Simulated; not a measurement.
# Hg3InO2 at 2 levels of theory: results, times and hardware

The system is a crystal of composition Hg3InO2. A run at the r²SCAN level (6 atoms, 12×12×12 k mesh) took 2.7 min, on 1 thread of an Arm Neoverse V2. Every run below took under five minutes.

Cell: 6 atoms, space group R-3m, edges of 12.579 Å, angles of 15.3°, 20.19 Å³ per atom. Single points with forces and stress, computed with an electronic-structure code. Settings: a 12×12×12 k mesh; no spin polarisation. Each run used 1 thread of an Arm Neoverse V2.
- PBE (plane waves to 420 eV with PAW; also bands on a path, DOS, Bader charges and populations): 3.9 min; no gap, pressure 0.0 GPa, largest force 0.004 eV/Å
- r²SCAN (plane waves to 500 eV with PAW): 2.7 min; no gap, pressure −3.3 GPa, largest force 0.180 eV/Å

No cost ratio is given, since the runs differ in settings.

The r²SCAN run was launched with `dft run input.yaml --threads 1 --pin off --max-ram 2560MiB --backend cpu --events-out ev --progress --plain --runs-dir out`.

Times are wall-clock times, each measured once on a shared host, where other jobs can slow it. The program was a development build of December 2026, and later builds may differ in speed. The results hold for the settings shown, and need not be converged.
